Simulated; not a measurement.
What r²SCAN and CCSD(T) cost for C3H10B2NP

C3H10B2NP (SMILES CCN1BPBC1) has 17 atoms, and is taken here as neutral and with spin multiplicity 1. A run at the CCSD(T)/def2-SVP level (152 basis functions) needed 26 s, on 4 threads of an Arm Neoverse V2.

Neighbour distances include: B–P 1.85 to 1.91 Å, C–N 1.46 to 1.47 Å, C–C 1.53 Å, B–N 1.40 Å. Single points, computed with an electronic-structure code. Each run used 4 threads of an Arm Neoverse V2.

Method   Basis                       Energy (hartree)  Correlation energy (hartree)  Wall time  Notes
MP2      def2-TZVPP (368 functions)  −565.17692        −1.07734                      8.4 s      11 frozen orbitals
CCSD(T)  def2-SVP (152 functions)    −564.73561        −0.99208                      26 s       11 frozen orbitals

No cost ratio is given, since the runs differ in settings.

Another geometry was used too. Neighbour distances include: B–P 1.82 to 1.88 Å, C–N 1.45 to 1.46 Å, C–C 1.53 Å, B–N 1.38 Å. Single point, run with an electronic-structure code. Settings: def2-SVP (152 functions); no search from other starts. r²SCAN-D4 took 1.9 s on 4 threads of an Arm Neoverse V2. Result: energy −565.73693 hartree.

The CCSD(T)/def2-SVP run was launched with:
    dft run input.yaml --threads 4 --pin off --max-ram 7830MiB --events-out events.jsonl --progress --plain --runs-dir runs

Times are wall-clock times, each measured once on a host shared with other jobs, which makes it rough. The times of the program are those of a development build of December 2026. Unless noted, its times include a search for a lower state from other starts. The results hold for the settings shown, and need not be converged.
